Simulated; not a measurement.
How long does CCSD(T) take for BSiH3O?

BSiH3O has 6 atoms, and is taken here as neutral and with spin multiplicity 1. A run at the CCSD(T)/def2-SVP level (61 basis functions) finished in 0.89 s, on 1 thread of an Arm Neoverse V2.

Neighbour distances: Si–O 1.70 Å, B–O 1.28 Å, Si–H 1.48 Å. Single points, computed with an electronic-structure code. Settings: def2-SVP (61 functions). Each one ran with 1 thread of an Arm Neoverse V2.

Method     Energy (hartree)  Correlation energy (hartree)  Wall time  Notes
PBE        −390.91145        –                             0.76 s
SVWN5      −389.18736        –                             0.46 s
r²SCAN     −391.10654        –                             1.8 s
HF         −390.07337        –                             0.26 s
CAM-B3LYP  −391.15971        –                             0.95 s
PBE0-D4    −390.95156        –                             0.89 s
ωB97M-V    −391.13824        –                             3.6 s
B2PLYP     −390.97383        –                             1.4 s      7 frozen orbitals
MP2        −390.41330        −0.33993                      0.30 s     7 frozen orbitals
RPA@PBE    −390.63671        −0.59362                      1.3 s      7 frozen orbitals
CCSD(T)    −390.46029        −0.38693                      0.89 s     7 frozen orbitals

At the same numerical settings on the same kind of machine, ωB97M-V took about 2.0 times as long as r²SCAN, B2PLYP about 0.77 times and RPA@PBE about 0.73 times. A ratio under one can come from fewer iterations or a quieter host. No ratio to r²SCAN is drawn for the other higher levels, because of different settings or a very short run. MP2 gives 88 % of the correlation energy of CCSD(T).

The CCSD(T) run was launched with:
    dft run job.yaml --threads 1 --pin off --max-ram 3480MiB --events-out events.jsonl --progress --plain --runs-dir runs

Each time is the wall time of a single run on a shared host, where other jobs can slow it. The times of the program are those of a development build of December 2026. Unless noted, its times include a search for a lower state from other starts. The results hold for the settings shown, and need not be converged.
